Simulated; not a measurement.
What PBE and CCSD(T) cost for Li2Sn3

Li2Sn3 has 5 atoms, and is taken here with a charge of −1 and with spin multiplicity 2. A run at the CCSD(T)/def2-SVPD level (120 basis functions) took 1.8 min, on 4 threads of an Arm Neoverse V2, building on an earlier run. Every run below took under five minutes.

Neighbour distances: Sn–Sn 2.74 to 2.82 Å, Li–Sn 2.63 to 2.99 Å. Single points, run with an electronic-structure code. Settings: unrestricted; no search from other starts; core potential; started from an earlier run. Each run used 4 threads of an Arm Neoverse V2.

Method     Basis                       Energy (hartree)  Correlation energy (hartree)  Wall time  Notes
PBE-D4     def2-TZVPD (202 functions)  −658.05208        –                             14 s       also forces
r²SCAN-D4  def2-TZVPD (202 functions)  −658.32732        –                             13 s
HF         def2-TZVPD (202 functions)  −655.07665        –                             12 s
PBE0-D4    def2-TZVPD (202 functions)  −658.07531        –                             13 s
ωB97X-V    def2-TZVPD (202 functions)  −657.97956        –                             60 s
PBE-QIDH   def2-TZVPD (202 functions)  −657.47434        –                             16 s       12 frozen orbitals
MP2        def2-TZVPD (202 functions)  −656.08248        −1.00581                      8.0 s      12 frozen orbitals
CCSD(T)    def2-SVPD (120 functions)   −655.41552        −0.36528                      1.8 min    12 frozen orbitals

No ratio to PBE-D4/def2-TZVPD is drawn for the higher levels, since the runs differ in settings. The highest filled level lies above zero in at least one run, where the extra charge is then held only by the finite basis. ⟨S²⟩ of the unrestricted determinant reaches 2.13, against 0.75 for a pure spin state.

The CCSD(T)/def2-SVPD run was launched with:
    dft run in.yaml --threads 4 --pin off --events-out ev --progress --plain --max-ram 4787MiB

Each time is the wall time of a single run on a shared host, where other jobs can slow it. The program was a development build of December 2026, and later builds may differ in speed. The results hold for the settings shown, and need not be converged.
